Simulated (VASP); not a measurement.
# NaZnInS3O12: results and run times by method

The system is a periodic cell of composition NaZnInS3O12. A run at the r²SCAN level (36 atoms, 3×3×3 k mesh) needed 4.9 min in VASP, on one NVIDIA H100 GPU and 4 MPI ranks on an AMD EPYC 7R13 (Zen 3).

Cell: 36 atoms, space group R3c, edges of 9.208 Å, angles of 56.8°, 14.21 Å³ per atom. Single points with forces, stress and field gradients, computed with VASP 6.6.1. Settings: plane waves to 520 eV with PAW (In_d, Na_pv, O, S, Zn); a 3×3×3 k mesh; no spin polarisation.

| Method | Gap (eV) | Pressure (GPa) | Largest force (eV/Å) | Wall time | Hardware |
| --- | --- | --- | --- | --- | --- |
| PBE | 3.49 | 0.6 | 0.191 | 28 min | 1 MPI rank, Intel Xeon |
| revPBE | 3.58 | 2.8 | 0.215 | 20 min | 1 MPI rank, Intel Xeon Platinum 8488C (Sapphire Rapids) |
| r²SCAN | 4.23 | −4.2 | 0.447 | 4.9 min | 1 × NVIDIA H100 + 4 MPI ranks, AMD EPYC 7R13 (Zen 3) |

No ratio to PBE is drawn for r²SCAN, since the runs differ in hardware and settings. From PBE to r²SCAN the gap goes from 3.49 to 4.23 eV. The time of r²SCAN includes a first step with PBE, which took 92 s. A busy host probably lengthened the run of r²SCAN.

Each step of the r²SCAN run was launched with `mpirun -np 4 vasp_std > vasp.out`.

Each time is the wall time of a single run on a shared host, where other jobs can slow it. Other jobs may have used the GPU too. Gaps are read on the k mesh, which can miss the band edges. Results belong to these settings; their convergence is not shown here.
